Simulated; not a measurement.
# Al2H4O5 at 4 levels of theory: results, times and hardware

Al2H4O5 has 11 atoms, and is taken here with a charge of +1 and with spin multiplicity 2. A run at the CCSD(T)/def2-SVP level (126 basis functions) finished in 2.2 min, on 4 threads of an Arm Neoverse V2, building on an earlier run. Every run below took under five minutes.

Neighbour distances: Al–O 1.69 to 1.70 Å, O–H 0.96 Å. Single points, computed with an electronic-structure code. Settings: unrestricted; no search from other starts. Each one ran with 4 threads of an Arm Neoverse V2.

| Method | Basis | Energy (hartree) | Correlation energy (hartree) | Wall time | Notes |
| --- | --- | --- | --- | --- | --- |
| PBE-D4 | def2-TZVP (253 functions) | −862.91043 | – | 6.0 s | started from an earlier run |
| PBE0-D4 | def2-TZVP (253 functions) | −862.91741 | – | 20 s |  |
| r²SCAN0-D4 | def2-TZVP (253 functions) | −863.24315 | – | 31 s | started from an earlier run |
| CCSD(T) | def2-SVP (126 functions) | −861.05772 | −1.05020 | 2.2 min | 15 frozen orbitals; started from an earlier run |

No ratio to PBE-D4/def2-TZVP is drawn for PBE0-D4/def2-TZVP, r²SCAN0-D4/def2-TZVP or CCSD(T)/def2-SVP, because of different settings or a start from an earlier run.

The CCSD(T)/def2-SVP run was launched with `dft run in.yaml --threads 4 --pin off --events-out ev --progress --plain --max-ram 4787MiB`.

Times are wall-clock times, each measured once on a shared host, where other jobs can slow it. The program was a development build of December 2026, and later builds may differ in speed. Results belong to these settings; their convergence is not shown here.
